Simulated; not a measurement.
# The cost of calculations on Cu4O2

Cu4O2 has 6 atoms, and is taken here as neutral and with spin multiplicity 3, which need not be its ground state. A run at the PBE0-D4/def2-TZVP level (242 basis functions) needed 38 s, on 4 threads of an Arm Neoverse V1.

Neighbour distances: Cu–Cu 2.29 to 2.72 Å, Cu–O 1.77 to 1.94 Å. Single points, computed with an electronic-structure code. Settings: def2-TZVP (242 functions); unrestricted; no search from other starts. Each run used 4 threads of an Arm Neoverse V1.

| Method | Energy (hartree) | Wall time | Notes |
| --- | --- | --- | --- |
| PBE-D4 | −6711.54359 | 27 s | started from an earlier run |
| r²SCAN-D4 | −6712.52952 | 66 s | started from an earlier run |
| PBE0-D4 | −6711.47318 | 38 s |  |

No ratio to PBE-D4 is drawn for r²SCAN-D4 or PBE0-D4, because of different settings or a start from an earlier run.

The PBE0-D4 run was launched with `dft run in.yaml --threads 4 --pin off --events-out ev --progress --plain --max-ram 4787MiB`.

Each time is the wall time of a single run on a shared host, where other jobs can slow it. The program was a development build of December 2026, and later builds may differ in speed. Results belong to these settings; their convergence is not shown here.
